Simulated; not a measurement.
GaH2SeF3 at 2 levels of theory: results, times and hardware

GaH2SeF3 (SMILES [F][Ga-]([F])([F])[SeH2+]) has 7 atoms, and is taken here as neutral and with spin multiplicity 3, which need not be its ground state. A run at the r²SCAN0/def2-SVP level (116 basis functions) finished in 6.5 s, on 4 threads of an Intel Xeon Platinum 8488C (Sapphire Rapids). Every run below took under a minute.

Neighbour distances: Ga–Se 2.60 Å, Ga–F 1.75 Å, Se–H 1.47 Å. Single points, run with an electronic-structure code. Each one ran with 4 threads of an Intel Xeon Platinum 8488C (Sapphire Rapids).

Method       Basis                         Energy (hartree)  Dipole (D)  Wall time  Notes
BLYP-D3(BJ)  x2c-TZVPPall (217 functions)  −4674.99491       4.12        14 s       restricted open-shell; also forces
r²SCAN0      def2-SVP (116 functions)      −4626.05982       –           6.5 s      unrestricted

No ratio is drawn from the two times, since the runs differ in settings.

The r²SCAN0/def2-SVP run was launched with:
    dft run in.yaml --threads 4 --pin off --events-out ev --progress --plain --max-ram 10444MiB

Each time is the wall time of a single run on a shared host, where other jobs can slow it. The program was a development build of December 2026, and later builds may differ in speed. Unless noted, its times include a search for a lower state from other starts. Results belong to these settings; their convergence is not shown here.
